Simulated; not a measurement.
# The cost of calculations on C5H8BN

C5H8BN (SMILES BC1=CC(N)=CC1) has 15 atoms, and is taken here as neutral and with spin multiplicity 1. A run at the CCSD(T)/def2-SVP level (138 basis functions) took 87 s, on 2 threads of an Intel Xeon at 2.5 GHz (Skylake/Cascade Lake).

Neighbour distances include: C–N 1.38 Å, C–C 1.37 to 1.51 Å, B–C 1.52 Å, N–H 1.01 Å. Single points, computed with an electronic-structure code. Each run used 2 threads of an Intel Xeon at 2.5 GHz (Skylake/Cascade Lake).
- MP2 (def2-TZVPP, 329 functions; 7 frozen orbitals): 54 s; energy −274.29692 hartree, correlation energy −1.11074 hartree
- CCSD(T) (def2-SVP, 138 functions; 7 frozen orbitals): 87 s; energy −273.89203 hartree, correlation energy −1.00714 hartree

No cost ratio is given, since the runs differ in settings.

Another geometry was used too. Neighbour distances include: C–N 1.38 Å, C–C 1.36 to 1.51 Å, B–C 1.52 Å, N–H 1.01 Å. Single point, computed with an electronic-structure code. Settings: def2-SVP (138 functions); no search from other starts. r²SCAN-D4 took 9.4 s on 2 threads of an Intel Xeon at 2.5 GHz (Skylake/Cascade Lake). Result: energy −274.53486 hartree, HOMO–LUMO gap 2.61 eV.

The CCSD(T)/def2-SVP run was launched with `dft run input.yaml --threads 2 --pin off --max-ram 5220MiB --events-out events.jsonl --progress --plain --runs-dir runs`.

Each time is the wall time of a single run on a host shared with other jobs, which makes it rough. The program was a development build of December 2026, and later builds may differ in speed. Unless noted, its times include a search for a lower state from other starts. Results belong to these settings; their convergence is not shown here.
